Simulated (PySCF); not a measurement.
# C4H9O3S at 2 levels of theory: results, times and hardware

C4H9O3S (SMILES CCC(C)S(=O)(=O)[O-]) has 17 atoms, and is taken here with a charge of −1 and with spin multiplicity 1. An NMR calculation at the PBE0/pcSseg-1 level (188 basis functions) finished in 25 s in PySCF, on 1 thread of an Arm Neoverse V2.

Neighbour distances: S–O 1.46 to 1.47 Å, C–S 1.85 Å, C–C 1.51 to 1.52 Å, C–H 1.09 to 1.10 Å. NMR calculations with field gradients, computed with PySCF 2.14.0 (with in-house routines). Settings: pcSseg-1 (188 functions); density fitting. Hardware for each run: 1 thread of an Arm Neoverse V2.

| Method | Mean C shielding (ppm) | Mean H shielding (ppm) | HOMO–LUMO gap (eV) | Wall time | Notes |
| --- | --- | --- | --- | --- | --- |
| LDA | 149.2 | 29.77 | 4.75 | 29 s | also a triplet excitation |
| PBE0 | 155.1 | 30.27 | 7.11 | 25 s |  |

No cost ratio is given, since the runs differ in settings.

Each time is the wall time of a single run on a host shared with other jobs, which makes it rough. The results hold for the settings shown, and need not be converged.
